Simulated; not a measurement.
The cost of calculations on AgS

The system is a crystal of composition AgS. A run at the r²SCAN level (2 atoms, 18×18×18 k mesh) needed 41 s, on 1 thread of an Arm Neoverse V1.

Cell: 2 atoms, space group Fm-3m, edges of 3.736 Å, angles of 60°, 18.43 Å³ per atom. Single points with forces, stress, bands on a path, DOS, Bader charges, populations and fields on a grid, computed with an electronic-structure code. Settings: an 18×18×18 k mesh; no spin polarisation. Each run used 1 thread of an Arm Neoverse V1.

Method  Basis        Gap (eV)  Pressure (GPa)  Wall time
PBE     PAW, 420 eV  none      0.0             25 s
r²SCAN  PAW, 500 eV  none      −1.6            41 s

No ratio is drawn from the two times, since the runs differ in settings.

The r²SCAN run was launched with:
    dft run input.yaml --threads 1 --pin off --max-ram 2048MiB --backend cpu --events-out ev --progress --plain --runs-dir out

Times are wall-clock times, each measured once on a shared host, where other jobs can slow it. The times of the program are those of a development build of December 2026. Results belong to these settings; their convergence is not shown here.
